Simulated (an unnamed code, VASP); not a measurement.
# MgS at 8 levels of theory: results, times and hardware

The system is a crystal of composition MgS. A run at the G₀W₀@PBE level (4 atoms, 6×6×2 k mesh) finished in 26 min in the unnamed code, on 2 threads of an Arm Neoverse V1.

Cell: 4 atoms, space group P6_3mc, edges of 4.029, 4.029 and 6.454 Å, angles of 90°, 90° and 120°, 22.68 Å³ per atom. Single points, run with the unnamed code. Settings: no spin polarisation.

| Method | Basis | k mesh | Gap (eV) | Pressure (GPa) | Wall time | Hardware | Notes |
| --- | --- | --- | --- | --- | --- | --- | --- |
| PBE | PAW, 420 eV | 12×12×4 | 3.47 | 1.1 | 9.6 s | 2 threads, Arm Neoverse V1 | also forces, stress and bands on a path |
| r²SCAN | PAW, 500 eV | 12×12×4 | 4.15 | 0.0 | 14 s | 2 threads, Arm Neoverse V1 | also forces, stress and bands on a path |
| HSE06 | PAW, 420 eV | 6×6×2 | 4.54 | 0.0 | 22 s | 4 threads, Intel Xeon Platinum 8488C (Sapphire Rapids) | also forces, stress and bands on a path |
| HSE06 | PAW, 420 eV | 6×6×4 | 4.53 | 0.0 | 98 s | 2 threads, Arm Neoverse V1 | also forces, stress and bands on a path |
| PBE0 | PAW, 420 eV | 6×6×4 | 5.21 | 0.0 | 97 s | 2 threads, Arm Neoverse V1 | also forces, stress and bands on a path |
| G₀W₀@HSE06 | PAW, 420 eV | 6×6×2 | 5.58 | – | 9.3 min | 2 threads, Arm Neoverse V1 | 341 empty bands; screening to 140 eV; contour deformation |
| G₀W₀@LDA | PAW, 420 eV | 6×6×2 | 4.90 | – | 6.1 min | 2 threads, Arm Neoverse V1 | 341 empty bands; screening to 140 eV; contour deformation |
| G₀W₀@PBE | PAW, 420 eV | 6×6×2 | 5.10 | – | 26 min | 2 threads, Arm Neoverse V1 | 626 empty bands; screening to 210 eV; contour deformation |

No ratio to PBE is drawn for the higher levels, since the runs differ in hardware or settings. The 5.58 eV of G₀W₀@HSE06 is a quasiparticle gap; its starting point has 4.54 eV.

The cell is the same as above. Single points, run with VASP 6.6.1. Settings: a 6×6×2 k mesh; no spin polarisation.

| Method | Basis | Gap (eV) | Pressure (GPa) | Notes |
| --- | --- | --- | --- | --- |
| PBE | PAW (Mg, S), 520 eV | 3.46 | 0.9 | also forces, stress and fields on a grid |
| r²SCAN | PAW (Mg, S), 520 eV | 4.13 | −0.3 | also forces and stress |
| HSE06 | PAW (Mg, S), 520 eV | 4.52 | −0.2 | also forces and stress |
| G₀W₀@PBE | PAW (Mg_GW, S_GW), 500 eV | 5.12 | – | 349 bands; screening to 140 eV; PRECFOCK = Fast |

From PBE to HSE06 the gap goes from 3.46 to 4.52 eV. The 5.12 eV of G₀W₀@PBE is a quasiparticle gap; its starting point has 3.46 eV.

Starting cell: 4 atoms, space group P6_3mc, edges of 4.054, 4.054 and 6.491 Å, angles of 90°, 90° and 120°, 23.10 Å³ per atom. Relaxations of cell and atoms, run with the unnamed code. Settings: a 6×6×4 k mesh; no spin polarisation. Each run used 2 threads of an Arm Neoverse V1.

| Method | Basis | Relaxed volume (Å³/atom) | Gap (eV) | Wall time | Notes |
| --- | --- | --- | --- | --- | --- |
| PBEsol | PAW, 420 eV | 22.54 | 3.31 | 5.5 s |  |
| r²SCAN | PAW, 500 eV | 22.68 | 4.15 | 17 s | also fields on a grid |

No cost ratio is given, since the runs differ in settings.

The G₀W₀@PBE (unnamed code) run was launched with `dft run input.yaml --threads 2 --pin off --max-ram 3686MiB --backend cpu --events-out ev --progress --plain --runs-dir out`.

Times are wall-clock times, each measured once on a shared host, where other jobs can slow it. The unnamed code was a development build of December 2026, and later builds may differ in speed. Gaps are read on the k mesh, which can miss the band edges. Results belong to these settings; their convergence is not shown here.
